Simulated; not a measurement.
# Timings for C2H7AgSi: r²SCAN, CCSD(T) and more

C2H7AgSi (SMILES CC[SiH2][Ag]) has 11 atoms, and is taken here as neutral and with spin multiplicity 1. A run at the CCSD(T)/def2-SVP level (112 basis functions) took 30 s, on 2 threads of an AMD EPYC 7R43 (Zen 3). Every run below took under a minute.

Neighbour distances include: Ag–Si 2.41 Å, Si–C 1.90 Å, C–C 1.52 Å, Si–H 1.50 Å. Single points, run with an electronic-structure code. Settings: core potential. Each run used 2 threads of an AMD EPYC 7R43 (Zen 3).
- PBE0 (def2-TZVPD, 220 functions; also forces): 16 s; energy −516.72568 hartree, HOMO–LUMO gap 4.49 eV, dipole 2.10 D
- MP2 (def2-TZVPP, 258 functions; 7 frozen orbitals): 13 s; energy −516.07074 hartree, correlation energy −1.17713 hartree
- CCSD(T) (def2-SVP, 112 functions; 7 frozen orbitals): 30 s; energy −515.47579 hartree, correlation energy −0.80288 hartree

No ratio to PBE0/def2-TZVPD is drawn for MP2/def2-TZVPP or CCSD(T)/def2-SVP, since the runs differ in settings.

Another geometry was used too. Neighbour distances include: Ag–Si 2.47 Å, Si–C 1.93 Å, C–C 1.52 Å, Si–H 1.49 to 1.50 Å. Single point, run with an electronic-structure code. Settings: def2-SVP (112 functions); no search from other starts; core potential. r²SCAN-D4 took 2.6 s on 2 threads of an AMD EPYC 7R43 (Zen 3). Result: energy −516.69751 hartree.

The CCSD(T)/def2-SVP run was launched with `dft run input.yaml --threads 2 --pin off --max-ram 4350MiB --events-out events.jsonl --progress --plain --runs-dir runs`.

Times are wall-clock times, each measured once on a shared host, where other jobs can slow it. The program was a development build of December 2026, and later builds may differ in speed. Unless noted, its times include a search for a lower state from other starts. Results belong to these settings; their convergence is not shown here.
